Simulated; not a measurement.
# C2H8Si2 at 3 levels of theory: results, times and hardware

C2H8Si2 has 12 atoms, and is taken here with a charge of +1 and with spin multiplicity 2. A run at the PBE0-D4/def2-TZVP level (184 basis functions) needed 6.5 s, on 4 threads of an Intel Xeon at 2.5 GHz, building on an earlier run. Every run below took under ten seconds.

Neighbour distances: Si–Si 2.66 Å, Si–C 1.92 Å, Si–H 1.51 Å, C–H 1.11 Å. Single points, computed with an electronic-structure code. Settings: def2-TZVP (184 functions); unrestricted; no search from other starts; started from an earlier run. Hardware for each run: 4 threads of an Intel Xeon at 2.5 GHz.

| Method | Energy (hartree) | Wall time |
| --- | --- | --- |
| PBE-D4 | −659.30466 | 3.9 s |
| r²SCAN-D4 | −659.61048 | 7.5 s |
| PBE0-D4 | −659.36934 | 6.5 s |

No ratio to PBE-D4 is drawn for r²SCAN-D4 or PBE0-D4, because of a start from an earlier run.

The PBE0-D4 run was launched with `dft run in.yaml --threads 4 --pin off --events-out ev --progress --plain --max-ram 3916MiB`.

Times are wall-clock times, each measured once on a shared host, where other jobs can slow it. The program was a development build of December 2026, and later builds may differ in speed. Results belong to these settings; their convergence is not shown here.
